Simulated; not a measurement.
# Timings for EuRh: PBE and r²SCAN

The system is a crystal of composition EuRh. A run at the r²SCAN level (2 atoms, 10×10×10 k mesh) took 22 s, on 2 threads of an Arm Neoverse V1.

Cell: 2 atoms, space group Pm-3m, edges of 3.502 Å, angles of 90°, 21.47 Å³ per atom. Single points with forces, stress and populations, computed with an electronic-structure code. Settings: a 10×10×10 k mesh; spin-polarised. Each one ran with 2 threads of an Arm Neoverse V1.
- PBE (plane waves to 420 eV with PAW): 6.4 s; no gap, pressure 0.0 GPa, net moment 6.59 μB
- r²SCAN (plane waves to 500 eV with PAW; also fields on a grid): 22 s; no gap, pressure −1.3 GPa, net moment 6.61 μB

No cost ratio is given, since the runs differ in settings.

The r²SCAN run was launched with `dft run input.yaml --threads 2 --pin off --max-ram 2662MiB --backend cpu --events-out ev --progress --plain --runs-dir out`.

Times are wall-clock times, each measured once on a shared host, where other jobs can slow it. The times of the program are those of a development build of December 2026. With spin, its times can include a search for a lower state. The results hold for the settings shown, and need not be converged.
